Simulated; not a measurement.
# How long does CCSD(T) take for CH7GeNSi?

CH7GeNSi (SMILES [GeH3][CH]1N[SiH2]1) has 11 atoms, and is taken here as neutral and with spin multiplicity 1. A run at the CCSD(T)/def2-TZVPP level (250 basis functions) needed 2.7 min, on 4 threads of an Arm Neoverse V2. Every run below took under five minutes.

Neighbour distances include: Ge–C 1.95 Å, Si–N 1.73 Å, Si–C 1.83 Å, C–N 1.51 Å. Single points, run with an electronic-structure code. Hardware for each run: 4 threads of an Arm Neoverse V2.

| Method | Basis | Energy (hartree) | Correlation energy (hartree) | HOMO–LUMO gap (eV) | Dipole (D) | Wall time | Notes |
| --- | --- | --- | --- | --- | --- | --- | --- |
| LDA | def2-TZVPP (250 functions) | −2458.39230 | – | 4.29 | – | 1.2 s |  |
| BLYP-D4 | def2-TZVPP (250 functions) | −2463.58524 | – | 4.28 | – | 2.1 s |  |
| B97M-V | def2-TZVPP (250 functions) | −2463.09678 | – | 4.78 | – | 8.5 s |  |
| r²SCAN-D4 | def2-TZVPP (250 functions) | −2463.47346 | – | 4.83 | 1.77 | 4.8 s | also forces |
| CAM-B3LYP-D4 | def2-TZVPP (250 functions) | −2463.64629 | – | 8.60 | – | 3.5 s |  |
| HSE06-D4 | def2-TZVPP (250 functions) | −2463.05859 | – | 5.57 | – | 3.2 s |  |
| PBE0-D4 | def2-TZVPP (250 functions) | −2463.07083 | – | 6.34 | – | 3.0 s |  |
| PBE-QIDH | def2-TZVPP (250 functions) | −2462.63819 | – | – | – | 5.5 s | 16 frozen orbitals |
| MP2 | def2-QZVPP (483 functions) | −2461.80703 | −1.06447 | – | – | 24 s | 16 frozen orbitals |
| RPA@PBE | def2-TZVPP (250 functions) | −2461.89712 | −1.27711 | – | – | 4.6 s | 16 frozen orbitals |
| CCSD(T) | def2-TZVPP (250 functions) | −2461.52330 | −0.83663 | – | – | 2.7 min | 16 frozen orbitals |

With matching settings and hardware, PBE-QIDH/def2-TZVPP took about 4.6 times as long as LDA/def2-TZVPP, RPA@PBE/def2-TZVPP about 3.8 times and CCSD(T)/def2-TZVPP about 130 times. No ratio to LDA/def2-TZVPP is drawn for r²SCAN-D4/def2-TZVPP or MP2/def2-QZVPP, since the runs differ in settings.

The CCSD(T)/def2-TZVPP run was launched with `dft run in.yaml --threads 4 --pin off --events-out ev --progress --plain --max-ram 10444MiB`.

Each time is the wall time of a single run on a shared host, where other jobs can slow it. The program was a development build of December 2026, and later builds may differ in speed. Unless noted, its times include a search for a lower state from other starts. Results belong to these settings; their convergence is not shown here.
